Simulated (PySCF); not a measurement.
# Timings for C6H12O: KT3 and CAM-B3LYP

C6H12O (SMILES CCC=C(C)OC) has 19 atoms, and is taken here as neutral and with spin multiplicity 1. An NMR calculation at the CAM-B3LYP/pcSseg-1 level (179 basis functions) needed 27 s in PySCF, on 1 thread of an AMD EPYC 7B13 (Zen 3). Every run below took under a minute.

Neighbour distances: C–O 1.37 to 1.41 Å, C–C 1.33 to 1.53 Å, C–H 1.08 to 1.10 Å. NMR calculation, run with PySCF 2.14.0 (with in-house routines). Settings: pcSseg-1 (179 functions); density fitting; continuum solvent, chloroform. CAM-B3LYP took 27 s on 1 thread of an AMD EPYC 7B13 (Zen 3). Result: mean C shielding 119.7 ppm, mean H shielding 29.30 ppm, HOMO–LUMO gap 9.58 eV.

Another geometry was used too. Neighbour distances: C–O 1.38 to 1.40 Å, C–C 1.33 to 1.53 Å, C–H 1.08 to 1.10 Å. NMR calculation, computed with PySCF 2.14.0 (with in-house routines). Settings: pcSseg-1 (179 functions); density fitting; continuum solvent, methanol. KT3 took 18 s on 1 thread of an AMD EPYC 7B13 (Zen 3). Result: mean C shielding 123.8 ppm, mean H shielding 29.26 ppm, HOMO–LUMO gap 5.07 eV.

Each time is the wall time of a single run on a host shared with other jobs, which makes it rough. Results belong to these settings; their convergence is not shown here.
